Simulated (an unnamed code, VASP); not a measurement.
# Ga6Al2As8: results and run times by method

The system is an interface cell of composition Ga6Al2As8. A run at the HSE06+SOC level (16 atoms, 3×4×1 k mesh) needed 43 s in the unnamed code, on one NVIDIA GB200 GPU and 8 threads of an Arm Neoverse V2.

Cell: 16 atoms, edges of 6.570, 3.989 and 13.829 Å, angles of 90°. Single point with forces, populations and analysis of states, run with the unnamed code. Settings: plane waves to 420 eV with PAW; a 3×4×1 k mesh; noncollinear spin. HSE06+SOC took 43 s on one NVIDIA GB200 GPU and 8 threads of an Arm Neoverse V2. Result: gap 1.54 eV, largest force 0.074 eV/Å.

The cell is the same as above. Single point with forces, stress and fields on a grid, run with VASP 6.6.1. Settings: plane waves to 400 eV with PAW (Al, As, Ga_d); a 4×6×2 k mesh; no spin polarisation. PBEsol result: gap 0.77 eV, largest force 0.009 eV/Å.

The HSE06+SOC run was launched with `dft run in.yaml --threads 8 --pin off --max-ram 118750MiB --runs-dir r --events-out ev --progress --plain --backend cuda --devices 0, --max-vram 170GiB`.

Each time is the wall time of a single run on a shared host, where other jobs can slow it. Other jobs may have used the GPU too. The times of the unnamed code are those of a development build of December 2026. With spin, its times can include a search for a lower state. Gaps lie between the cell's highest filled and lowest empty level on the k mesh. Results belong to these settings; their convergence is not shown here.
